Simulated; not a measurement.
# How long does PBE0 take for CH3B2Cl?

CH3B2Cl (SMILES ClC1BB1) has 7 atoms, and is taken here as neutral and with spin multiplicity 1. A geometry optimisation at the PBE0-D4/def2-TZVP level (148 basis functions) finished in 33 s, on 2 threads of an Arm Neoverse V2.

Neighbour distances at the start include: C–Cl 1.77 Å, B–C 1.53 to 1.62 Å, B–B 1.53 Å, C–H 1.09 Å. Geometry optimisations, computed with an electronic-structure code.
- revPBE (def2-SVP, 75 functions; no search from other starts): 18 s on 1 thread of an Arm Neoverse V2; energy −549.39717 hartree, dipole 1.44 D
- PBE0-D4 (def2-TZVP, 148 functions): 33 s on 2 threads of an Arm Neoverse V2; energy −549.49050 hartree, dipole 1.40 D

No cost ratio is given, since the runs differ in hardware and settings.

The PBE0-D4/def2-TZVP run was launched with `dft run in.yaml --threads 2 --pin off --events-out ev --progress --plain --max-ram 4352MiB`.

Times are wall-clock times, each measured once on a host shared with other jobs, which makes it rough. The times of the program are those of a development build of December 2026. Unless noted, its times include a search for a lower state from other starts. Results belong to these settings; their convergence is not shown here.
